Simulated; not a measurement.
# What PBE and MP2 cost for C36H20Se9

C36H20Se9 (SMILES c1c[se]c(-c2ccc(-c3ccc(-c4ccc(-c5ccc(-c6ccc(-c7ccc(-c8ccc(-c9ccc[se]9)[se]8)[se]7)[se]6)[se]5)[se]4)[se]3)[se]2)c1) has 65 atoms, and is taken here as neutral and with spin multiplicity 1. A run at the MP2/def2-SVP level (892 basis functions) needed 31 s, on one NVIDIA H100 GPU and 11 threads of an AMD EPYC 7R13 (Zen 3), building on an earlier run. Every run below took under a minute.

Neighbour distances: C–Se 1.87 to 1.90 Å, C–C 1.38 to 1.44 Å, C–H 1.10 Å. Single points, run with an electronic-structure code. Settings: no search from other starts. Each one ran with one NVIDIA H100 GPU and 11 threads of an AMD EPYC 7R13 (Zen 3).

| Method | Basis | Energy (hartree) | Correlation energy (hartree) | HOMO–LUMO gap (eV) | Dipole (D) | Wall time | Notes |
| --- | --- | --- | --- | --- | --- | --- | --- |
| PBE-D4 | def2-TZVP (1668 functions) | −22993.45705 | – | 1.18 | 0.43 | 9.5 s | density fitting; started from an earlier run; also forces |
| r²SCAN-D4 | def2-TZVP (1668 functions) | −22997.45782 | – | 1.27 | – | 9.0 s | density fitting; started from an earlier run |
| HF | 6-31G (607 functions) | −22969.51779 | – | 6.43 | – | 3.8 s | density fitting |
| B3LYP-D4 | 6-31G (607 functions) | −22994.65220 | – | 2.13 | – | 4.4 s | density fitting |
| PBE0-D4 | def2-TZVP (1668 functions) | −22994.18155 | – | 2.30 | 0.52 | 17 s | density fitting; started from an earlier run; also forces |
| MP2 | def2-SVP (892 functions) | −22976.42261 | −6.87427 | – | – | 31 s | 117 frozen orbitals; started from an earlier run |

No ratio to PBE-D4/def2-TZVP is drawn for the higher levels, because of different settings or a start from an earlier run.

The MP2/def2-SVP run was launched with `dft run in.yaml --threads 11 --pin off --events-out ev --progress --plain --max-ram 110592MiB --backend cuda --devices 0, --max-vram 75GiB`.

Each time is the wall time of a single run on a shared host, where other jobs can slow it. The program was a development build of December 2026, and later builds may differ in speed. The results hold for the settings shown, and need not be converged.
